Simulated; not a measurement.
The cost of calculations on Mg2CrAl3S8

The system is a crystal of composition Mg2CrAl3S8. A run at the r²SCAN level (14 atoms, 5×5×5 k mesh) finished in 5.3 min, on 1 thread of an Arm Neoverse N1. Every run below took under ten minutes.

Cell: 14 atoms, space group R-3m, edges of 7.245 Å, angles of 59.8°, 19.10 Å³ per atom. Single points with forces, stress, populations and field gradients, run with an electronic-structure code. Settings: a 5×5×5 k mesh; spin-polarised. Each run used 1 thread of an Arm Neoverse N1.

Method  Basis        Gap (eV)  Pressure (GPa)  Largest force (eV/Å)  Net moment (μB)  Wall time  Notes
LDA     PAW, 420 eV  1.29      −4.6            0.279                 3.00             1.9 min
PBE     PAW, 420 eV  1.57      0.0             0.038                 3.00             2.0 min
r²SCAN  PAW, 500 eV  2.06      −1.1            0.105                 3.00             5.3 min    also fields on a grid

No ratio to PBE is drawn for r²SCAN, since the runs differ in settings.

The r²SCAN run was launched with:
    dft run input.yaml --threads 1 --pin off --max-ram 3072MiB --backend cpu --events-out ev --progress --plain --runs-dir out

Each time is the wall time of a single run on a shared host, where other jobs can slow it. The program was a development build of December 2026, and later builds may differ in speed. With spin, its times can include a search for a lower state. Gaps are read on the k mesh, which can miss the band edges. The results hold for the settings shown, and need not be converged.
